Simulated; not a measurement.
The cost of calculations on C10H18O3Si

C10H18O3Si has 32 atoms, and is taken here with a charge of +1 and with spin multiplicity 2. A run at the PBE0-D4/def2-SVP level (290 basis functions) took 36 s, on 6 threads of an Intel Xeon at 2.7 GHz.

Neighbour distances include: Si–O 1.68 Å, Si–C 1.88 Å, C–C 1.54 to 1.55 Å, O–H 0.97 Å. Single points, computed with an electronic-structure code. Settings: def2-SVP (290 functions); unrestricted; no search from other starts. Each one ran with 6 threads of an Intel Xeon at 2.7 GHz.

Method   Energy (hartree)  Wall time  Notes
PBE-D4   −905.52406        12 s       started from an earlier run
LC-ωPBE  −905.92747        23 s       also forces
PBE0-D4  −905.60597        36 s

No ratio to PBE-D4 is drawn for LC-ωPBE or PBE0-D4, since the runs differ in settings.

The PBE0-D4 run was launched with:
    dft run in.yaml --threads 6 --pin off --events-out ev --progress --plain --max-ram 7833MiB

Each time is the wall time of a single run on a host shared with other jobs, which makes it rough. The times of the program are those of a development build of December 2026. Results belong to these settings; their convergence is not shown here.
